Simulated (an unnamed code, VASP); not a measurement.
# Mg2ZnP2: PBEsol and r²SCAN

The system is a crystal of composition Mg2ZnP2. A relaxation of cell and atoms at the r²SCAN+rVV10 level (5 atoms, 8×8×8 k mesh) finished in 4.1 min in the unnamed code, on 2 threads of an AMD EPYC (Zen 3).

Starting cell: 5 atoms, space group I4/mmm, edges of 7.779 Å, angles of 152°, 152° and 40°, 20.74 Å³ per atom. Relaxation of cell and atoms, computed with the unnamed code. Further output: fields on a grid. Settings: plane waves to 500 eV with PAW; an 8×8×8 k mesh; no spin polarisation. r²SCAN+rVV10 took 4.1 min on 2 threads of an AMD EPYC (Zen 3). Result: relaxed volume 20.88 Å³/atom, gap 0.28 eV.

The cell is the same as at the start above. Single point with forces, stress and fields on a grid, run with VASP 6.6.1. Settings: plane waves to 600 eV with PAW (Mg, P, Zn); an 8×8×8 k mesh; no spin polarisation; PBEsol. Result: gap 0.01 eV, pressure 0.0 GPa, largest force 0.029 eV/Å.

The r²SCAN+rVV10 run was launched with `dft run input.yaml --threads 2 --pin off --max-ram 2211MiB --backend cpu --events-out ev --progress --plain --runs-dir out`.

Each time is the wall time of a single run on a host shared with other jobs, which makes it rough. The unnamed code was a development build of December 2026, and later builds may differ in speed. Gaps are read on the k mesh, which can miss the band edges. The results hold for the settings shown, and need not be converged.
